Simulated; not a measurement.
# What PBEsol and r²SCAN cost for GeSi

The system is a periodic cell of composition GeSi. A run at the r²SCAN level (64 atoms, 1×1×1 shifted k mesh) took 7.9 s, on one NVIDIA H100 GPU and 4 threads of an AMD EPYC 7R13 (Zen 3). Every run below took under a minute.

Cell: 64 atoms, space group P1, edges of 11.090 Å, angles of 90°, 21.31 Å³ per atom. Single point with forces, populations and analysis of states, computed with an electronic-structure code. Settings: plane waves to 500 eV with PAW; a 1×1×1 shifted k mesh; no spin polarisation; symmetry off. r²SCAN took 7.9 s on one NVIDIA H100 GPU and 4 threads of an AMD EPYC 7R13 (Zen 3). Result: gap 1.31 eV, largest force 0.055 eV/Å.

Starting cell: 64 atoms, space group P1, edges of 11.108 Å, angles of 90°, 21.42 Å³ per atom. Relaxation of the atoms and part of the cell, computed with an electronic-structure code. Further output: populations. Settings: plane waves to 420 eV with PAW; a 1×1×1 shifted k mesh; no spin polarisation; symmetry off. PBEsol took 12 s on one NVIDIA H100 GPU and 4 threads of an AMD EPYC 7R13 (Zen 3). Result: relaxed volume 21.31 Å³/atom, gap 0.98 eV.

The r²SCAN run was launched with `dft run in.yaml --threads 4 --pin off --max-ram 42750MiB --runs-dir r --events-out ev --progress --plain --backend cuda --devices 0, --max-vram 37GiB`.

Each time is the wall time of a single run on a shared host, where other jobs can slow it. Other jobs may have used the GPU too. The times of the program are those of a development build of December 2026. Gaps are read on the k mesh, which can miss the band edges. Results belong to these settings; their convergence is not shown here.
